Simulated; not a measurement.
# The cost of calculations on CH6OSn

CH6OSn has 9 atoms, and is taken here as neutral and with spin multiplicity 1. A run at the CCSD(T)/def2-TZVP level (148 basis functions) finished in 51 s, on 2 threads of an Intel Xeon at 2.5 GHz (Skylake/Cascade Lake). Every run below took under a minute.

Neighbour distances at the start include: Sn–O 1.96 Å, Sn–C 2.15 Å, Sn–H 1.74 Å, O–H 1.01 Å. Geometry optimisations, computed with an electronic-structure code. Settings: def2-SVP (84 functions); core potential.

| Method | Energy (hartree) | Dipole (D) | Wall time | Hardware |
| --- | --- | --- | --- | --- |
| PBE | −330.98116 | 1.27 | 10 s | 1 thread, Intel Xeon Platinum 8488C (Sapphire Rapids) |
| r²SCAN | −331.14447 | 1.36 | 15 s | 2 threads, Arm Neoverse V2 |
| PBE0-D4 | −331.00805 | 1.41 | 57 s | 1 thread, Arm Neoverse V2 |

No ratio to PBE is drawn for r²SCAN or PBE0-D4, since the runs differ in hardware.

Another geometry was used too. Neighbour distances include: Sn–O 2.00 Å, Sn–C 2.15 Å, Sn–H 1.71 to 1.72 Å, O–H 0.96 Å. Single point, run with an electronic-structure code. Settings: def2-TZVP (148 functions); core potential. CCSD(T) (6 frozen orbitals) took 51 s on 2 threads of an Intel Xeon at 2.5 GHz (Skylake/Cascade Lake). Result: energy −330.41137 hartree, correlation energy −0.79115 hartree.

The CCSD(T)/def2-TZVP run was launched with `dft run input.yaml --threads 2 --pin off --max-ram 4350MiB --events-out events.jsonl --progress --plain --runs-dir runs`.

Times are wall-clock times, each measured once on a shared host, where other jobs can slow it. The program was a development build of December 2026, and later builds may differ in speed. Unless noted, its times include a search for a lower state from other starts. Results belong to these settings; their convergence is not shown here.
